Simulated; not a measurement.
# What PBE and CCSD(T) cost for BH2SeO

BH2SeO has 5 atoms, and is taken here with a charge of +1 and with spin multiplicity 1. A run at the CCSD(T)/def2-TZVPP level (138 basis functions) took 86 s, on 2 threads of an Arm Neoverse N1.

Neighbour distances: Se–O 2.31 Å, B–Se 1.77 Å, O–H 0.97 Å. Single points, computed with an electronic-structure code. Settings: def2-TZVPP (138 functions). Each run used 2 threads of an Arm Neoverse N1.

| Method | Energy (hartree) | Correlation energy (hartree) | HOMO–LUMO gap (eV) | Wall time | Notes |
| --- | --- | --- | --- | --- | --- |
| PBE-D4 | −2501.96850 | – | – | 3.0 s |  |
| r²SCAN-D4 | −2502.36934 | – | – | 6.0 s |  |
| B3LYP-D4 | −2502.47553 | – | – | 3.2 s |  |
| PBE0-D4 | −2502.02749 | – | 2.77 | 2.8 s |  |
| ωB97M-V | −2502.25229 | – | – | 11 s |  |
| CCSD(T) | −2500.81070 | −0.66588 | – | 86 s | 11 frozen orbitals |

With matching settings and hardware, r²SCAN-D4 took about 2.0 times as long as PBE-D4, ωB97M-V about 3.5 times and CCSD(T) about 28 times.

The CCSD(T) run was launched with `dft run in.yaml --threads 2 --pin off --events-out ev --progress --plain --max-ram 4352MiB`.

Times are wall-clock times, each measured once on a host shared with other jobs, which makes it rough. The program was a development build of December 2026, and later builds may differ in speed. Unless noted, its times include a search for a lower state from other starts. Results belong to these settings; their convergence is not shown here.
